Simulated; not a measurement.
# SbTe4 at 9 levels of theory: results, times and hardware

SbTe4 has 5 atoms, and is taken here as neutral and with spin multiplicity 2. A run at the CCSD(T)/def2-SVP level (130 basis functions) finished in 2.0 min, on 4 threads of an Intel Xeon 6975P-C (Granite Rapids), building on an earlier run. Every run below took under five minutes.

Neighbour distances: Te–Te 2.74 to 2.77 Å, Sb–Te 2.78 to 2.79 Å. Single points, run with an electronic-structure code. Settings: unrestricted; no search from other starts. Each one ran with 4 threads of an Intel Xeon 6975P-C (Granite Rapids).

| Method | Basis | Energy (hartree) | Correlation energy (hartree) | Dipole (D) | Wall time | Notes |
| --- | --- | --- | --- | --- | --- | --- |
| PBE-D4 | def2-TZVP (250 functions) | −1312.51525 | – | – | 4.9 s | core potential; started from an earlier run |
| r²SCAN-D4 | def2-TZVP (250 functions) | −1313.03387 | – | – | 10 s | core potential; started from an earlier run |
| HF | STO-3G (135 functions) | −32440.11691 | – | – | 4.5 s |  |
| B3LYP-D4 | def2-TZVP (250 functions) | −1312.96728 | – | 0.35 | 14 s | core potential; started from an earlier run; also forces |
| BHLYP-D4 | def2-TZVP (250 functions) | −1312.23622 | – | – | 12 s | core potential; started from an earlier run |
| PBE0-D4 | def2-TZVP (250 functions) | −1312.58069 | – | – | 12 s | core potential; started from an earlier run |
| MP2 | def2-TZVP (250 functions) | −1309.57674 | −2.16136 | – | 16 s | 20 frozen orbitals; core potential; started from an earlier run |
| RPA@PBE | def2-TZVP (250 functions) | −1310.06152 | −2.73340 | – | 17 s | 20 frozen orbitals; core potential; started from an earlier run |
| CCSD(T) | def2-SVP (130 functions) | −1307.98052 | −0.61843 | – | 2.0 min | 20 frozen orbitals; core potential; started from an earlier run |

No ratio to PBE-D4/def2-TZVP is drawn for the higher levels, because of different settings or a start from an earlier run.

The CCSD(T)/def2-SVP run was launched with `dft run in.yaml --threads 4 --pin off --events-out ev --progress --plain --max-ram 8704MiB`.

Times are wall-clock times, each measured once on a shared host, where other jobs can slow it. The program was a development build of December 2026, and later builds may differ in speed. The results hold for the settings shown, and need not be converged.
